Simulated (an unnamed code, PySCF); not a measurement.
C3H3NO: r²SCAN and B3LYP

C3H3NO (SMILES c1cocn1) has 8 atoms, and is taken here as neutral and with spin multiplicity 3, which need not be its ground state. A run at the B3LYP-D4/def2-TZVP level (173 basis functions) finished in 53 s in PySCF, on 4 threads of an Intel Xeon 6975P-C (Granite Rapids).

Neighbour distances: C–O 1.35 to 1.37 Å, C–N 1.29 to 1.39 Å, C–C 1.35 Å, C–H 1.07 to 1.08 Å. Single point, computed with PySCF 2.14.0. Settings: def2-TZVP (173 functions); unrestricted; density fitting. B3LYP-D4 took 53 s on 4 threads of an Intel Xeon 6975P-C (Granite Rapids). Result: energy −246.01865 hartree, dipole 1.62 D.

Another geometry was used too. Neighbour distances: C–O 1.34 to 1.35 Å, C–N 1.29 to 1.37 Å, C–C 1.36 Å, C–H 1.07 Å. Single point, run with the unnamed code. Settings: def2-SVP (85 functions); unrestricted; no search from other starts; r²SCAN-D4. Result: energy −245.59870 hartree.

The B3LYP-D4/def2-TZVP run was launched with:
    python input.py

Times are wall-clock times, each measured once on a shared host, where other jobs can slow it. The unnamed code was a development build of December 2026. The results hold for the settings shown, and need not be converged.
